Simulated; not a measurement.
# Timings for CH3Cl2FO2W: BLYP, CCSD(T) and more

CH3Cl2FO2W (SMILES C[O][W](=[O])([F])([Cl])[Cl]) has 10 atoms, and is taken here as neutral and with spin multiplicity 1. A run at the CCSD(T)/def2-SVP level (139 basis functions) finished in 31 s, on 4 threads of an Intel Xeon Platinum 8259CL (Cascade Lake).

Neighbour distances include: W–Cl 2.30 Å, W–F 1.86 Å, W–O 1.68 to 1.84 Å, C–O 1.40 Å. Single points, run with an electronic-structure code. Settings: core potential. Each one ran with 4 threads of an Intel Xeon Platinum 8259CL (Cascade Lake).

| Method | Basis | Energy (hartree) | Correlation energy (hartree) | HOMO–LUMO gap (eV) | Dipole (D) | Wall time | Notes |
| --- | --- | --- | --- | --- | --- | --- | --- |
| BLYP-D4 | def2-TZVPP (306 functions) | −1278.09031 | – | 3.46 | – | 4.0 s |  |
| revPBE-D4 | def2-TZVPP (306 functions) | −1277.96230 | – | 3.51 | – | 3.9 s |  |
| B97M-V | def2-TZVPP (306 functions) | −1277.80335 | – | 3.96 | – | 15 s |  |
| r²SCAN-D4 | def2-TZVPP (306 functions) | −1277.97394 | – | 3.84 | 3.92 | 8.5 s | also forces |
| HF | def2-TZVPD (319 functions) | −1274.51407 | – | – | 3.96 | 11 s | also forces |
| HSE06-D4 | def2-TZVPP (306 functions) | −1277.47231 | – | 4.82 | – | 8.0 s |  |
| PBE0-D4 | def2-TZVPP (306 functions) | −1277.50122 | – | 5.60 | – | 7.0 s |  |
| r²SCANh-D4 | def2-TZVPP (306 functions) | −1277.91913 | – | 4.64 | – | 11 s |  |
| PBE-QIDH | def2-TZVPP (306 functions) | −1277.19057 | – | – | – | 13 s | 14 frozen orbitals |
| MP2 | def2-TZVPP (306 functions) | −1276.32475 | −1.80213 | – | – | 9.0 s | 14 frozen orbitals |
| RPA@PBE | def2-TZVPP (306 functions) | −1277.07486 | −2.67583 | – | – | 11 s | 14 frozen orbitals |
| CCSD(T) | def2-SVP (139 functions) | −1275.20780 | −1.39970 | – | – | 31 s | 14 frozen orbitals |

At the same numerical settings on the same kind of machine, PBE-QIDH/def2-TZVPP took about 3.3 times as long as BLYP-D4/def2-TZVPP, MP2/def2-TZVPP about 2.3 times and RPA@PBE/def2-TZVPP about 2.7 times. No ratio to BLYP-D4/def2-TZVPP is drawn for r²SCAN-D4/def2-TZVPP or CCSD(T)/def2-SVP, since the runs differ in settings.

The CCSD(T)/def2-SVP run was launched with `dft run in.yaml --threads 4 --pin off --events-out ev --progress --plain --max-ram 11315MiB`.

Each time is the wall time of a single run on a host shared with other jobs, which makes it rough. The program was a development build of December 2026, and later builds may differ in speed. Unless noted, its times include a search for a lower state from other starts. Results belong to these settings; their convergence is not shown here.
